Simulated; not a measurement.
# The cost of calculations on GaSi2H4OF

GaSi2H4OF has 9 atoms, and is taken here as neutral and with spin multiplicity 1. A run at the r²SCAN-D4/def2-SVP level (116 basis functions) took 1.4 s, on 2 threads of an Intel Xeon 6975P-C (Granite Rapids).

Neighbour distances: Ga–Si 2.69 Å, Ga–F 2.06 Å, Si–O 1.52 Å, Si–H 1.45 to 1.51 Å. No bond of normal length joins GaSiH2F and SiH2O, which come within 2.38 Å. Single points, computed with an electronic-structure code. Each one ran with 2 threads of an Intel Xeon 6975P-C (Granite Rapids).

| Method | Basis | Energy (hartree) | HOMO–LUMO gap (eV) | Wall time | Notes |
| --- | --- | --- | --- | --- | --- |
| r²SCAN-D4 | def2-SVP (116 functions) | −2680.58464 | 1.82 | 1.4 s | no search from other starts |
| HF | STO-3G (50 functions) | −2646.06323 | – | 0.99 s |  |

No cost ratio is given, since the runs differ in settings.

The r²SCAN-D4/def2-SVP run was launched with `dft run input.yaml --threads 2 --pin off --max-ram 4350MiB --events-out events.jsonl --progress --plain --runs-dir runs`.

Times are wall-clock times, each measured once on a shared host, where other jobs can slow it. The program was a development build of December 2026, and later builds may differ in speed. Unless noted, its times include a search for a lower state from other starts. Results belong to these settings; their convergence is not shown here.
